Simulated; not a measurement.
# The cost of calculations on C2H8GaN

C2H8GaN has 12 atoms, and is taken here with a charge of +1 and with spin multiplicity 2. A run at the PBE0-D4/def2-TZVP level (189 basis functions) took 3.6 s, on 4 threads of an Arm Neoverse V2, building on an earlier run. Every run below took under ten seconds.

Neighbour distances: Ga–N 1.82 Å, C–N 1.45 Å, Ga–H 1.56 Å, C–H 1.10 to 1.11 Å. Single points, computed with an electronic-structure code. Settings: unrestricted. Hardware for each run: 4 threads of an Arm Neoverse V2.
- PBE-D4 (def2-TZVP, 189 functions; no search from other starts; started from an earlier run): 2.7 s; energy −2059.89691 hartree
- r²SCAN-D4 (def2-TZVP, 189 functions; no search from other starts; started from an earlier run): 6.0 s; energy −2060.27860 hartree
- HSE06 (6-31G*, 90 functions; also forces): 2.6 s; energy −2059.61489 hartree
- PBE0-D4 (def2-TZVP, 189 functions; no search from other starts; started from an earlier run): 3.6 s; energy −2059.95587 hartree

No ratio to PBE-D4/def2-TZVP is drawn for r²SCAN-D4/def2-TZVP, HSE06/6-31G* or PBE0-D4/def2-TZVP, because of different settings or a start from an earlier run.

The PBE0-D4/def2-TZVP run was launched with `dft run in.yaml --threads 4 --pin off --events-out ev --progress --plain --max-ram 3916MiB`.

Times are wall-clock times, each measured once on a shared host, where other jobs can slow it. The program was a development build of December 2026, and later builds may differ in speed. Unless noted, its times include a search for a lower state from other starts. Results belong to these settings; their convergence is not shown here.
